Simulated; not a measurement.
# CBr2ClF at 3 levels of theory: results, times and hardware

CBr2ClF (SMILES F[C-](Br)[Cl+]Br) has 5 atoms, and is taken here as neutral and with spin multiplicity 1. A run at the MP2/def2-TZVPP level (200 basis functions) needed 14 s, on 2 threads of an Intel Xeon Platinum 8488C (Sapphire Rapids). Every run below took under a minute.

Neighbour distances: Br–Cl 2.64 Å, C–Br 1.86 Å, C–Cl 1.66 Å, C–F 1.31 Å. Single points, computed with an electronic-structure code. Each one ran with 2 threads of an Intel Xeon Platinum 8488C (Sapphire Rapids).

| Method | Basis | Energy (hartree) | Correlation energy (hartree) | HOMO–LUMO gap (eV) | Dipole (D) | Wall time | Notes |
| --- | --- | --- | --- | --- | --- | --- | --- |
| PBE0 | def2-TZVPD (237 functions) | −5745.55043 | – | 2.98 | 5.72 | 11 s | also forces |
| MP2 | def2-TZVPP (200 functions) | −5742.73883 | −1.18536 | – | – | 14 s | 25 frozen orbitals |

No ratio is drawn from the two times, since the runs differ in settings.

Another geometry was used too. Neighbour distances: Br–Cl 2.58 Å, C–Br 1.88 Å, C–Cl 1.64 Å, C–F 1.34 Å. Single point, run with an electronic-structure code. Settings: def2-SVP (110 functions); no search from other starts. r²SCAN-D4 took 1.4 s on 2 threads of an Intel Xeon Platinum 8488C (Sapphire Rapids). Result: energy −5745.37958 hartree.

The MP2/def2-TZVPP run was launched with `dft run input.yaml --threads 2 --pin off --max-ram 4350MiB --events-out events.jsonl --progress --plain --runs-dir runs`.

Each time is the wall time of a single run on a host shared with other jobs, which makes it rough. The program was a development build of December 2026, and later builds may differ in speed. Unless noted, its times include a search for a lower state from other starts. The results hold for the settings shown, and need not be converged.
